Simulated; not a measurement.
# C2H7LiO2Si at 2 levels of theory: results, times and hardware

C2H7LiO2Si has 13 atoms, and is taken here as neutral and with spin multiplicity 1. A run at the r²SCAN-D4/def2-SVP level (118 basis functions) needed 9.7 s, on 2 threads of an AMD EPYC (Zen 3). Every run below took under ten seconds.

Neighbour distances include: Si–O 1.57 Å, Si–C 1.90 to 1.95 Å, Li–Si 2.68 Å, C–O 1.45 Å. Single points, computed with an electronic-structure code. Each one ran with 2 threads of an AMD EPYC (Zen 3).
- r²SCAN-D4 (def2-SVP, 118 functions; no search from other starts): 9.7 s; energy −527.56449 hartree
- HF (STO-3G, 41 functions): 1.4 s; energy −519.62848 hartree

No cost ratio is given, since the runs differ in settings.

The r²SCAN-D4/def2-SVP run was launched with `dft run input.yaml --threads 2 --pin off --max-ram 4350MiB --events-out events.jsonl --progress --plain --runs-dir runs`.

Times are wall-clock times, each measured once on a host shared with other jobs, which makes it rough. The program was a development build of December 2026, and later builds may differ in speed. Unless noted, its times include a search for a lower state from other starts. Results belong to these settings; their convergence is not shown here.
